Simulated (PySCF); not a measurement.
# The cost of calculations on C5H14As2

C5H14As2 (SMILES CCC[AsH]CC[AsH2]) has 21 atoms, and is taken here as neutral and with spin multiplicity 1. An NMR calculation at the B3LYP/pcSseg-1 level (237 basis functions) needed 2.3 min in PySCF, on 1 thread of an AMD EPYC. Every run below took under five minutes.

Neighbour distances: C–As 1.98 to 1.99 Å, C–C 1.52 to 1.53 Å, As–H 1.53 Å, C–H 1.10 Å. NMR calculations, run with PySCF 2.14.0 (with in-house routines). Settings: pcSseg-1 (237 functions); density fitting. Each run used 1 thread of an AMD EPYC.

| Method | Mean C shielding (ppm) | Mean H shielding (ppm) | HOMO–LUMO gap (eV) | Wall time | Notes |
| --- | --- | --- | --- | --- | --- |
| B3LYP | 154.1 | 29.54 | 6.60 | 2.3 min |  |
| PBE0 | 161.6 | 29.35 | 7.10 | 2.2 min | continuum solvent, water |

No ratio is drawn from the two times, since the runs differ in settings.

Times are wall-clock times, each measured once on a host shared with other jobs, which makes it rough. The results hold for the settings shown, and need not be converged.
